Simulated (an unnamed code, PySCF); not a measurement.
# How long does PBE0 take for C4H7Br?

C4H7Br (SMILES BrC1CCC1) has 12 atoms, and is taken here as neutral and with spin multiplicity 1. A TDDFT calculation at the PBE0/def2-SVPD level (177 basis functions) needed 26 s in PySCF, on 1 thread of an Intel Xeon Platinum 8488C (Sapphire Rapids).

Neighbour distances: C–Br 1.96 Å, C–C 1.53 to 1.54 Å, C–H 1.09 Å. Single points, run with the unnamed code. Each one ran with 2 threads of an Intel Xeon at 2.5 GHz (Skylake/Cascade Lake).
- r²SCAN-D4 (def2-SVP, 123 functions; no search from other starts): energy −2730.23667 hartree
- HF (STO-3G, 45 functions): energy −2698.36408 hartree

Neighbour distances: C–Br 1.96 Å, C–C 1.53 to 1.54 Å, C–H 1.09 Å. TDDFT calculation with polarisability and fields on a grid, run with PySCF 2.14.0 (with in-house routines). Settings: def2-SVPD (177 functions); density fitting. PBE0 (6 singlets and 2 triplets) took 26 s on 1 thread of an Intel Xeon Platinum 8488C (Sapphire Rapids). Result: lowest singlet excitation 6.03 eV, HOMO–LUMO gap 7.58 eV.

The r²SCAN-D4/def2-SVP run was launched with `dft run input.yaml --threads 2 --pin off --max-ram 4350MiB --events-out events.jsonl --progress --plain --runs-dir runs`.

Times are wall-clock times, each measured once on a shared host, where other jobs can slow it. Results belong to these settings; their convergence is not shown here.
